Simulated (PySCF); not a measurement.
# How long does ωB97X take for AgP3H5?

AgP3H5 has 9 atoms, and is taken here with a charge of +1 and with spin multiplicity 1. A run at the ωB97X-D3(BJ)/def2-TZVP level (181 basis functions) finished in 11 s in PySCF, on 1 thread of an Arm Neoverse V1. Every run below took under a minute.

Neighbour distances: Ag–P 2.58 Å, P–P 2.25 Å, P–H 1.42 to 1.43 Å. Single points, run with PySCF 2.14.0 (with in-house routines). Settings: def2-TZVP (181 functions); density fitting; core potential. Hardware for each run: 1 thread of an Arm Neoverse V1.

| Method | Energy (hartree) | HOMO–LUMO gap (eV) | Wall time |
| --- | --- | --- | --- |
| PBE-D3(BJ) | −1173.41808 | 3.32 | 24 s |
| ωB97X-D3(BJ) | −1173.99926 | 9.43 | 11 s |

No ratio is drawn from the two times, because of possibly different loads on the hosts.

Times are wall-clock times, each measured once on a host shared with other jobs, which makes it rough. The results hold for the settings shown, and need not be converged.
